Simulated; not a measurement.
# C2H4InLi at 2 levels of theory: results, times and hardware

C2H4InLi has 8 atoms, and is taken here as neutral and with spin multiplicity 1. A run at the CCSD(T)/def2-TZVP level (150 basis functions) needed 33 s, on 2 threads of an Arm Neoverse V1. Every run below took under a minute.

Neighbour distances include: In–C 2.48 Å, Li–In 2.84 Å, C–C 1.36 Å, Li–C 2.05 to 2.22 Å. Single points, run with an electronic-structure code. Settings: core potential. Each one ran with 2 threads of an Arm Neoverse V1.
- PBE0 (def2-TZVPD, 183 functions; also forces): 5.4 s; energy −276.15546 hartree, HOMO–LUMO gap 4.08 eV, dipole 3.45 D
- CCSD(T) (def2-TZVP, 150 functions; 6 frozen orbitals): 33 s; energy −275.41998 hartree, correlation energy −0.69974 hartree

No ratio is drawn from the two times, since the runs differ in settings.

The CCSD(T)/def2-TZVP run was launched with `dft run input.yaml --threads 2 --pin off --max-ram 4350MiB --events-out events.jsonl --progress --plain --runs-dir runs`.

Each time is the wall time of a single run on a shared host, where other jobs can slow it. The times of the program are those of a development build of December 2026. Unless noted, its times include a search for a lower state from other starts. The results hold for the settings shown, and need not be converged.
